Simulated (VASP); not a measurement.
# Ga13B3As16: results and run times by method

The system is a periodic cell of composition Ga13B3As16. A run at the r²SCAN level (64 atoms, 1×1×1 shifted k mesh) finished in 15 min in VASP, on one NVIDIA H100 GPU and 1 MPI rank on an AMD EPYC 7R13 (Zen 3).

Cell: 64 atoms, space group P1, edges of 10.981 Å, angles of 90°, 20.69 Å³ per atom. Single points with forces and stress, run with VASP 6.6.1. Settings: plane waves to 520 eV with PAW (As, B, Ga_d); a 1×1×1 shifted k mesh; no spin polarisation; symmetry off. Each run used one NVIDIA H100 GPU and 1 MPI rank on an AMD EPYC 7R13 (Zen 3).
- PBEsol: 5.8 min; gap 1.08 eV, pressure 0.2 GPa, largest force 0.180 eV/Å
- r²SCAN (also fields on a grid): 15 min; gap 1.43 eV, pressure 0.7 GPa, largest force 0.284 eV/Å

No ratio is drawn from the two times, since the runs differ in settings. The gap is 0.35 eV wider with r²SCAN than with PBEsol. The time of r²SCAN includes a first step with PBE, which took 4.4 min.

Each step of the r²SCAN run was launched with `mpirun -np 1 vasp_std > vasp.out`.

Times are wall-clock times, each measured once on a host shared with other jobs, which makes it rough. Other jobs may have used the GPU too. Gaps are read on the k mesh, which can miss the band edges. Results belong to these settings; their convergence is not shown here.
